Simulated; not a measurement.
# C5H5BBrP: results and run times by method

C5H5BBrP (SMILES Bc1cccc(Br)p1) has 13 atoms, and is taken here as neutral and with spin multiplicity 1. A run at the CCSD(T)/def2-SVP level (159 basis functions) took 37 s, on 2 threads of an Intel Xeon 6975P-C (Granite Rapids). Every run below took under a minute.

Neighbour distances include: C–Br 1.91 Å, C–P 1.76 to 1.77 Å, C–C 1.40 to 1.42 Å, B–C 1.55 Å. Single points, run with an electronic-structure code. Hardware for each run: 2 threads of an Intel Xeon 6975P-C (Granite Rapids).
- MP2 (def2-TZVPP, 346 functions; 20 frozen orbitals): 22 s; energy −3131.44485 hartree, correlation energy −1.30670 hartree
- CCSD(T) (def2-SVP, 159 functions; 20 frozen orbitals): 37 s; energy −3130.63772 hartree, correlation energy −1.16840 hartree

No ratio is drawn from the two times, since the runs differ in settings.

Another geometry was used too. Neighbour distances include: C–Br 1.92 Å, C–P 1.74 to 1.76 Å, C–C 1.38 to 1.40 Å, B–C 1.55 Å. Single point, computed with an electronic-structure code. Settings: def2-SVP (159 functions); no search from other starts. r²SCAN-D4 took 2.7 s on 2 threads of an Intel Xeon 6975P-C (Granite Rapids). Result: energy −3133.12642 hartree, HOMO–LUMO gap 3.12 eV.

The CCSD(T)/def2-SVP run was launched with `dft run input.yaml --threads 2 --pin off --max-ram 5220MiB --events-out events.jsonl --progress --plain --runs-dir runs`.

Each time is the wall time of a single run on a host shared with other jobs, which makes it rough. The times of the program are those of a development build of December 2026. Unless noted, its times include a search for a lower state from other starts. The results hold for the settings shown, and need not be converged.
